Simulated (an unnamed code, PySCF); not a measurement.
# Timings for C2H6MgO: PBE, CCSD(T) and more

C2H6MgO (SMILES C[O][Mg][CH3]) has 10 atoms, and is taken here as neutral and with spin multiplicity 1.

Neighbour distances: Mg–O 1.77 Å, Mg–C 2.07 Å, C–O 1.37 Å, C–H 1.09 to 1.10 Å. Single points, run with the unnamed code. Settings: cc-pVDZ (90 functions). Hardware for each run: 1 thread of an Arm Neoverse V2.

| Method | Energy (hartree) | Correlation energy (hartree) | HOMO–LUMO gap (eV) | Wall time | Notes |
| --- | --- | --- | --- | --- | --- |
| PBE | −354.81850 | – | 3.93 | 5.7 s |  |
| SVWN5 | −352.88423 | – | 3.92 | 3.9 s |  |
| r²SCAN | −355.02923 | – | 4.68 | 13 s |  |
| HF | −353.72523 | – | 11.70 | 2.3 s |  |
| B3LYP | −355.17056 | – | 5.65 | 7.5 s |  |
| PBE0 | −354.85741 | – | 6.17 | 7.8 s |  |
| ωB97X | −355.09935 | – | 10.42 | 26 s |  |
| B2PLYP | −354.86914 | – | – | 12 s | 4 frozen orbitals |
| MP2 | −354.24244 | −0.51721 | – | 2.7 s | 4 frozen orbitals |
| RPA@PBE | −354.54318 | −0.84794 | – | 11 s | 4 frozen orbitals |
| CCSD(T) | −354.29631 | −0.57107 | – | 30 s | 4 frozen orbitals |

With matching settings and hardware, r²SCAN took about 2.2 times as long as PBE, PBE0 about 1.4 times and B2PLYP about 2.0 times. No ratio to PBE is drawn for MP2, RPA@PBE or CCSD(T), because of different settings or searches for a lower state. MP2 gives 91 % of the correlation energy of CCSD(T).

Another geometry was used too. Neighbour distances: Mg–O 1.77 Å, Mg–C 2.07 Å, C–O 1.38 Å, C–H 1.09 to 1.10 Å. Single points, run with PySCF 2.14.0. Settings: density fitting. Each run used 2 threads of an AMD EPYC 9R45 (Zen 5).

| Method | Basis | Energy (hartree) | Correlation energy (hartree) | HOMO–LUMO gap (eV) | Dipole (D) | Notes |
| --- | --- | --- | --- | --- | --- | --- |
| PBE-D4 | def2-TZVPP (209 functions) | −354.89227 | – | 4.04 | 0.52 |  |
| r²SCAN-D4 | def2-TZVPP (209 functions) | −355.09456 | – | 4.80 | 0.39 |  |
| PBE0-D4 | def2-TZVPP (209 functions) | −354.92391 | – | 6.23 | 0.45 |  |
| PBE-QIDH | def2-TZVPP (209 functions) | −354.86604 | – | – | – | 4 frozen orbitals |
| MP2 | def2-QZVPP (414 functions) | −354.68520 | −0.88599 | – | – | 4 frozen orbitals |
| CCSD(T) | def2-TZVPP (209 functions) | −354.64516 | −0.86312 | – | – | 4 frozen orbitals |

The CCSD(T)/def2-TZVPP run was launched with `python input.py`.

Times are wall-clock times, each measured once on a host shared with other jobs, which makes it rough. The unnamed code was a development build of December 2026, and later builds may differ in speed. Unless noted, its times include a search for a lower state from other starts. Results belong to these settings; their convergence is not shown here.
